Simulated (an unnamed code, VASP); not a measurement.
# Be3N2: results and run times by method

The system is a crystal of composition Be3N2. A relaxation of cell and atoms at the r²SCAN+rVV10 level (10 atoms, 6×6×6 k mesh) needed 14 s in the unnamed code, on 4 threads of an Arm Neoverse V2.

Starting cell: 10 atoms, space group R-3c, edges of 4.608 Å, angles of 58.1°, 6.61 Å³ per atom. Relaxation of cell and atoms, computed with the unnamed code. Settings: plane waves to 500 eV with PAW; a 6×6×6 k mesh; no spin polarisation. r²SCAN+rVV10 took 14 s on 4 threads of an Arm Neoverse V2. Result: relaxed volume 6.61 Å³/atom, gap 4.96 eV.

Another cell: 10 atoms, space group R-3c, edges of 4.637 Å, angles of 57.9°, 6.72 Å³ per atom. Single point with forces and stress, computed with VASP 6.6.1. Settings: plane waves to 600 eV with PAW (Be, N); a 6×6×6 k mesh; no spin polarisation; PBE. Result: gap 4.25 eV, pressure 0.1 GPa.

The r²SCAN+rVV10 run was launched with `dft run input.yaml --threads 4 --pin off --max-ram 4608MiB --backend cpu --events-out ev --progress --plain --runs-dir out`.

Times are wall-clock times, each measured once on a shared host, where other jobs can slow it. The unnamed code was a development build of December 2026, and later builds may differ in speed. Gaps are read on the k mesh, which can miss the band edges. Results belong to these settings; their convergence is not shown here.
